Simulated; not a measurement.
# Si5S9: results and run times by method

Si5S9 has 14 atoms, and is taken here as neutral and with spin multiplicity 3, which need not be its ground state. A run at the PBE0-D4/def2-SVP level (252 basis functions) needed 50 s, on 4 threads of an Arm Neoverse V2. Every run below took under a minute.

Neighbour distances: S–S 2.14 Å, Si–S 1.96 to 2.56 Å. Single points, computed with an electronic-structure code. Settings: def2-SVP (252 functions); unrestricted; no search from other starts. Each run used 4 threads of an Arm Neoverse V2.
- PBE-D4 (started from an earlier run): 25 s; energy −5027.76087 hartree
- r²SCAN-D4 (started from an earlier run): 48 s; energy −5029.61387 hartree
- PBE0-D4: 50 s; energy −5028.14485 hartree

No ratio to PBE-D4 is drawn for r²SCAN-D4 or PBE0-D4, because of different settings or a start from an earlier run.

The PBE0-D4 run was launched with `dft run in.yaml --threads 4 --pin off --events-out ev --progress --plain --max-ram 6963MiB`.

Times are wall-clock times, each measured once on a host shared with other jobs, which makes it rough. The program was a development build of December 2026, and later builds may differ in speed. Results belong to these settings; their convergence is not shown here.
